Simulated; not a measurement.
# CBN: results and run times by method

CBN has 3 atoms, and is taken here with a charge of +1 and with spin multiplicity 2. A run at the CCSD(T)/def2-QZVPP level (171 basis functions) needed 66 s, on 4 threads of an Arm Neoverse V2.

Neighbour distances: C–N 1.17 Å, B–C 1.45 Å. Single points, computed with an electronic-structure code. Settings: unrestricted.

| Method | Basis | Energy (hartree) | Correlation energy (hartree) | Wall time | Hardware | Notes |
| --- | --- | --- | --- | --- | --- | --- |
| PBE | cc-pVDZ (42 functions) | −117.03985 | – | 1.7 s | 1 thread, Arm Neoverse V1 |  |
| r²SCAN | cc-pVDZ (42 functions) | −117.12045 | – | 4.4 s | 1 thread, Arm Neoverse V1 | also forces |
| HF | cc-pVDZ (42 functions) | −116.55115 | – | 0.57 s | 1 thread, Arm Neoverse V1 |  |
| B3LYP | cc-pVDZ (42 functions) | −117.18916 | – | 2.1 s | 1 thread, Arm Neoverse V1 |  |
| CAM-B3LYP | cc-pVDZ (42 functions) | −117.11650 | – | 2.4 s | 1 thread, Arm Neoverse V1 |  |
| HSE06 | cc-pVDZ (42 functions) | −117.03264 | – | 2.3 s | 1 thread, Arm Neoverse V1 |  |
| B2PLYP | cc-pVDZ (42 functions) | −117.08155 | – | 2.1 s | 1 thread, Arm Neoverse V1 | 3 frozen orbitals |
| MP2 | cc-pVDZ (42 functions) | −116.86722 | −0.26786 | 1.4 s | 1 thread, Arm Neoverse V1 | no frozen orbitals; scalar-relativistic; also forces |
| RPA@PBE | cc-pVDZ (42 functions) | −117.01009 | −0.49372 | 2.1 s | 1 thread, Arm Neoverse V1 | 3 frozen orbitals |
| CCSD(T) | def2-SVP (42 functions) | −116.76863 | −0.33395 | 7.0 s | 1 thread, Arm Neoverse V1 | 3 frozen orbitals |
| CCSD(T) | def2-TZVPP (93 functions) | −116.96598 | −0.39379 | 12 s | 1 × NVIDIA H100 + 2 threads, AMD EPYC 7R13 (Zen 3) | 3 frozen orbitals |
| CCSD(T) | def2-QZVPP (171 functions) | −116.99116 | −0.41465 | 66 s | 4 threads, Arm Neoverse V2 | 3 frozen orbitals |
| CCSDT(Q) | cc-pVDZ (42 functions) | −116.87940 | −0.33766 | 38 s | 1 thread, Arm Neoverse V1 | 3 frozen orbitals |

No ratio to PBE/cc-pVDZ is drawn for the higher levels, because of different hardware or settings or searches for a lower state. Some correlated runs don't start from the lowest Hartree–Fock determinant. ⟨S²⟩ of the unrestricted determinant reaches 1.29, against 0.75 for a pure spin state. The T1 diagnostic reaches 0.081, so coupled cluster is less dependable here than usual.

The CCSD(T)/def2-QZVPP run was launched with `dft run in.yaml --threads 4 --pin off --events-out ev --progress --plain --max-ram 9574MiB`.

Times are wall-clock times, each measured once on a host shared with other jobs, which makes it rough. Other jobs may have used the GPU too. The times of the program are those of a development build of December 2026. Unless noted, its times include a search for a lower state from other starts. The results hold for the settings shown, and need not be converged.
